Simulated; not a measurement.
# Zr5Sn3 at 3 levels of theory: results, times and hardware

The system is a crystal of composition Zr5Sn3. A relaxation of cell and atoms at the r²SCAN level (16 atoms, 6×6×6 k mesh) took 2.9 min, on 4 threads of an Arm Neoverse V2.

Starting cell: 16 atoms, space group P6_3/mcm, edges of 8.535, 8.535 and 5.810 Å, angles of 90°, 90° and 120°, 22.91 Å³ per atom. Relaxations of cell and atoms, run with an electronic-structure code. Settings: a 6×6×6 k mesh; no spin polarisation. Each one ran with 4 threads of an Arm Neoverse V2.
- PBE-D3(BJ) (plane waves to 420 eV with PAW): 1.8 min; relaxed volume 22.11 Å³/atom, no gap
- PBEsol (plane waves to 420 eV with PAW): 1.8 min; relaxed volume 22.10 Å³/atom, no gap
- r²SCAN (plane waves to 500 eV with PAW; also fields on a grid): 2.9 min; relaxed volume 22.79 Å³/atom, no gap

No ratio to PBE-D3(BJ) is drawn for r²SCAN, since the runs differ in settings.

The r²SCAN run was launched with `dft run input.yaml --threads 4 --pin off --max-ram 10240MiB --backend cpu --events-out ev --progress --plain --runs-dir out`.

Each time is the wall time of a single run on a shared host, where other jobs can slow it. The times of the program are those of a development build of December 2026. Results belong to these settings; their convergence is not shown here.
